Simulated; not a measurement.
# Timings for CH2GaMgSi: PBE0, CCSD(T) and more

CH2GaMgSi has 6 atoms, and is taken here as neutral and with spin multiplicity 2. A run at the CCSD(T)/def2-SVP level (92 basis functions) took 33 s, on 2 threads of an Arm Neoverse V1. Every run below took under a minute.

Neighbour distances include: Ga–C 2.05 Å, Mg–Si 2.90 Å, Si–C 1.70 Å, Ga–H 1.75 Å. Single points, run with an electronic-structure code. Settings: unrestricted. Each run used 2 threads of an Arm Neoverse V1.
- PBE0 (def2-TZVPD, 187 functions; also forces): 17 s; energy −2453.13683 hartree, dipole 1.66 D
- MP2 (def2-TZVPP, 181 functions; 16 frozen orbitals): 38 s; energy −2451.40271 hartree, correlation energy −0.65439 hartree
- CCSD(T) (def2-SVP, 92 functions; 16 frozen orbitals): 33 s; energy −2450.77976 hartree, correlation energy −0.49745 hartree

No ratio to PBE0/def2-TZVPD is drawn for MP2/def2-TZVPP or CCSD(T)/def2-SVP, since the runs differ in settings. ⟨S²⟩ of the unrestricted determinant reaches 1.49, against 0.75 for a pure spin state. The T1 diagnostic reaches 0.051, so coupled cluster is less dependable here than usual.

The CCSD(T)/def2-SVP run was launched with `dft run input.yaml --threads 2 --pin off --max-ram 4350MiB --events-out events.jsonl --progress --plain --runs-dir runs`.

Each time is the wall time of a single run on a shared host, where other jobs can slow it. The times of the program are those of a development build of December 2026. Unless noted, its times include a search for a lower state from other starts. The results hold for the settings shown, and need not be converged.
